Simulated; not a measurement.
# C6H7NS: results and run times by method

C6H7NS (SMILES C=CC(C#N)C(C)=S) has 15 atoms, and is taken here as neutral and with spin multiplicity 1. A run at the CCSD(T)/def2-SVP level (151 basis functions) finished in 1.9 min, on 2 threads of an Intel Xeon at 2.5 GHz (Skylake/Cascade Lake). Every run below took under five minutes.

Neighbour distances: C–S 1.63 Å, C–N 1.16 Å, C–C 1.34 to 1.54 Å, C–H 1.09 to 1.10 Å. Single points, run with an electronic-structure code. Hardware for each run: 2 threads of an Intel Xeon at 2.5 GHz (Skylake/Cascade Lake).

| Method | Basis | Energy (hartree) | Correlation energy (hartree) | Wall time | Notes |
| --- | --- | --- | --- | --- | --- |
| MP2 | def2-TZVPP (357 functions) | −684.65259 | −1.32887 | 54 s | 12 frozen orbitals |
| CCSD(T) | def2-SVP (151 functions) | −684.06020 | −1.19404 | 1.9 min | 12 frozen orbitals |

No cost ratio is given, since the runs differ in settings.

Another geometry was used too. Neighbour distances: C–S 1.62 Å, C–N 1.14 Å, C–C 1.32 to 1.52 Å, C–H 1.08 to 1.10 Å. Single point, run with an electronic-structure code. Settings: def2-SVP (151 functions); no search from other starts. r²SCAN-D4 took 9.1 s on 2 threads of an Intel Xeon at 2.5 GHz (Skylake/Cascade Lake). Result: energy −685.19160 hartree, HOMO–LUMO gap 2.46 eV.

The CCSD(T)/def2-SVP run was launched with `dft run input.yaml --threads 2 --pin off --max-ram 5220MiB --events-out events.jsonl --progress --plain --runs-dir runs`.

Each time is the wall time of a single run on a shared host, where other jobs can slow it. The times of the program are those of a development build of December 2026. Unless noted, its times include a search for a lower state from other starts. The results hold for the settings shown, and need not be converged.
